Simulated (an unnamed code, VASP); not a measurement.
# Si3C at 4 levels of theory: results, times and hardware

The system is a crystal of composition Si3C. A run at the HSE06 level (4 atoms, 8×8×4 k mesh) took 1.7 min in the unnamed code, on 4 threads of an AMD EPYC 7R43 (Zen 3).

Cell: 4 atoms, space group R3m, edges of 3.327, 3.327 and 6.262 Å, angles of 74.6°, 74.6° and 60°, 14.28 Å³ per atom. Single points with forces and stress, run with the unnamed code. Settings: no spin polarisation.
- PBEsol (plane waves to 420 eV with PAW (an earlier set); 8×8×4 mesh): 2.0 s on 3 threads of an Intel Xeon at 2.3 GHz; no gap, pressure 0.1 GPa, largest force 0.053 eV/Å
- r²SCAN (plane waves to 500 eV with PAW (an earlier set); 15×15×16 mesh): 97 s on 2 threads of an Intel Xeon Platinum 8259CL (Cascade Lake); no gap, pressure 1.0 GPa, largest force 0.356 eV/Å
- HSE06 (plane waves to 420 eV with PAW (an earlier set); 8×8×4 mesh; also bands on a path): 1.7 min on 4 threads of an AMD EPYC 7R43 (Zen 3); no gap, pressure 0.0 GPa, largest force 0.186 eV/Å

No ratio to PBEsol is drawn for r²SCAN or HSE06, since the runs differ in hardware and settings.

Starting cell: 4 atoms, space group R3m, edges of 3.511, 3.511 and 6.081 Å, angles of 73.2°, 73.2° and 60°, 15.30 Å³ per atom. Relaxations of cell and atoms, run with VASP 6.6.1. Settings: a 6×6×6 k mesh; no spin polarisation.
- PBE (plane waves to 600 eV with PAW (C, Si)): relaxed volume 14.92 Å³/atom, no gap
- r²SCAN (plane waves to 660 eV with PAW (C, Si)): relaxed volume 14.71 Å³/atom, no gap

The HSE06 run was launched with `dft run input.yaml --threads 4 --pin off --max-ram 10240MiB --backend cpu --events-out ev --progress --plain --runs-dir out`.

Each time is the wall time of a single run on a shared host, where other jobs can slow it. The times of the unnamed code are those of a development build of December 2026. The results hold for the settings shown, and need not be converged.
